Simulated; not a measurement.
The cost of calculations on GeSi3NH11

GeSi3NH11 (SMILES N[SiH]([SiH3])[SiH2][GeH3]) has 16 atoms, and is taken here as neutral and with spin multiplicity 1. A run at the CCSD(T)/def2-SVP level (155 basis functions) finished in 57 s, on 2 threads of an Intel Xeon at 2.7 GHz.

Neighbour distances include: Ge–Si 2.40 Å, Si–Si 2.36 to 2.38 Å, Si–N 1.75 Å, Ge–H 1.54 to 1.55 Å. Single points, computed with an electronic-structure code. Each run used 2 threads of an Intel Xeon at 2.7 GHz.

Method   Basis                       Energy (hartree)  Correlation energy (hartree)  Wall time  Notes
MP2      def2-TZVPP (359 functions)  −3003.95354       −0.85967                      30 s       25 frozen orbitals
CCSD(T)  def2-SVP (155 functions)    −3003.26446       −0.81356                      57 s       25 frozen orbitals

No cost ratio is given, since the runs differ in settings.

Another geometry was used too. Neighbour distances include: Ge–Si 2.34 Å, Si–Si 2.32 to 2.34 Å, Si–N 1.73 Å, Ge–H 1.50 Å. Single point, computed with an electronic-structure code. Settings: def2-SVP (155 functions); no search from other starts. r²SCAN-D4 took 5.1 s on 2 threads of an Intel Xeon at 2.7 GHz. Result: energy −3006.15914 hartree, HOMO–LUMO gap 4.74 eV.

The CCSD(T)/def2-SVP run was launched with:
    dft run input.yaml --threads 2 --pin off --max-ram 5220MiB --events-out events.jsonl --progress --plain --runs-dir runs

Times are wall-clock times, each measured once on a shared host, where other jobs can slow it. The program was a development build of December 2026, and later builds may differ in speed. Unless noted, its times include a search for a lower state from other starts. The results hold for the settings shown, and need not be converged.
